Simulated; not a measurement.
# The cost of calculations on CH7NSiZn

CH7NSiZn has 11 atoms, and is taken here with a charge of −1 and with spin multiplicity 2. A run at the B2PLYP/aug-pcseg-2 level (384 basis functions) took 3.0 min, on 4 threads of an Arm Neoverse V2. Every run below took under five minutes.

Neighbour distances include: Zn–Si 2.39 Å, Zn–C 1.95 Å, Si–N 1.74 Å, Si–H 1.49 to 1.50 Å. Single points, computed with an electronic-structure code. Settings: unrestricted. Each one ran with 4 threads of an Arm Neoverse V2.

| Method | Basis | Energy (hartree) | Wall time | Notes |
| --- | --- | --- | --- | --- |
| BHLYP | cc-pVDZ (124 functions) | −2165.86858 | 8.5 s |  |
| B2PLYP | aug-pcseg-2 (384 functions) | −2165.63042 | 3.0 min | 12 frozen orbitals; no search from other starts; also forces |

No cost ratio is given, since the runs differ in settings.

The B2PLYP/aug-pcseg-2 run was launched with `dft run in.yaml --threads 4 --pin off --events-out ev --progress --plain --max-ram 10444MiB`.

Times are wall-clock times, each measured once on a shared host, where other jobs can slow it. The times of the program are those of a development build of December 2026. Unless noted, its times include a search for a lower state from other starts. Results belong to these settings; their convergence is not shown here.
